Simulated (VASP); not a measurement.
# Timings for Hf3MoSeS: PBEsol and r²SCAN

The system is an interface cell of composition Hf3MoSeS. A run at the r²SCAN level (6 atoms, 8×8×1 k mesh) needed 52 min in VASP, with 1 MPI rank on an Intel Xeon Platinum 8481C (Sapphire Rapids).

Cell: 6 atoms, edges of 3.185, 3.185 and 25.075 Å, angles of 90°, 90° and 120°. Single point with forces and stress, computed with VASP 6.6.1. Settings: plane waves to 400 eV with PAW (Hf_pv, Mo_sv, S, Se); a 12×12×1 k mesh; no spin polarisation. PBEsol-D4 took 13 min with 1 MPI rank on an Intel Xeon. Result: no gap, largest force 0.044 eV/Å.

Another structure of this composition: 6 atoms, edges of 3.250, 3.250 and 25.145 Å, angles of 90°, 90° and 120°. Single point with forces and stress, run with VASP 6.6.1. Settings: plane waves to 440 eV with PAW (Hf_pv, Mo_sv, S, Se); an 8×8×1 k mesh; no spin polarisation. r²SCAN took 52 min with 1 MPI rank on an Intel Xeon Platinum 8481C (Sapphire Rapids). Result: no gap, largest force 0.045 eV/Å.

The time of r²SCAN includes a first step with PBE, which took 12 min.

Each step of the r²SCAN run was launched with `mpirun -np 1 vasp_std > vasp.out`.

Each time is the wall time of a single run on a host shared with other jobs, which makes it rough. The results hold for the settings shown, and need not be converged.
